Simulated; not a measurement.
# What HF and r²SCAN cost for Si2H6O2

Si2H6O2 (SMILES O[SiH2][OH+][SiH2]) has 10 atoms, and is taken here with a charge of +1 and with spin multiplicity 2. A run at the r²SCAN-D4/def2-SVP level (94 basis functions) needed 1.3 s, on 2 threads of an Intel Xeon 6975P-C (Granite Rapids). Every run below took under ten seconds.

Neighbour distances: Si–O 1.60 to 1.81 Å, Si–H 1.45 Å, O–H 0.96 Å. Single points, run with an electronic-structure code. Settings: unrestricted. Each one ran with 2 threads of an Intel Xeon 6975P-C (Granite Rapids).

| Method | Basis | Energy (hartree) | Wall time | Notes |
| --- | --- | --- | --- | --- |
| r²SCAN-D4 | def2-SVP (94 functions) | −732.37517 | 1.3 s | no search from other starts |
| HF | STO-3G (34 functions) | −722.25257 | 0.14 s |  |

No cost ratio is given, since the runs differ in settings.

The r²SCAN-D4/def2-SVP run was launched with `dft run input.yaml --threads 2 --pin off --max-ram 4350MiB --events-out events.jsonl --progress --plain --runs-dir runs`.

Each time is the wall time of a single run on a shared host, where other jobs can slow it. The program was a development build of December 2026, and later builds may differ in speed. Unless noted, its times include a search for a lower state from other starts. The results hold for the settings shown, and need not be converged.
